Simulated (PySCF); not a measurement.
# Timings for C4H12Si2: HCTH407 and PBE0

C4H12Si2 (SMILES [SiH3]CC1CC[SiH2]1) has 18 atoms, and is taken here as neutral and with spin multiplicity 1. An NMR calculation at the PBE0/pcSseg-1 level (176 basis functions) finished in 24 s in PySCF, on 1 thread of an Arm Neoverse V1. Every run below took under a minute.

Neighbour distances: Si–C 1.90 to 1.92 Å, C–C 1.52 to 1.55 Å, Si–H 1.46 to 1.47 Å, C–H 1.09 to 1.10 Å. NMR calculations, run with PySCF 2.14.0 (with in-house routines). Settings: pcSseg-1 (176 functions); density fitting. Hardware for each run: 1 thread of an Arm Neoverse V1.

| Method | Mean C shielding (ppm) | Mean H shielding (ppm) | HOMO–LUMO gap (eV) | Wall time | Notes |
| --- | --- | --- | --- | --- | --- |
| HCTH407 | 159.5 | 28.98 | 5.99 | 34 s |  |
| PBE0 | 165.3 | 29.06 | 7.92 | 24 s | also field gradients |

No cost ratio is given, since the runs differ in settings.

Times are wall-clock times, each measured once on a host shared with other jobs, which makes it rough. Results belong to these settings; their convergence is not shown here.
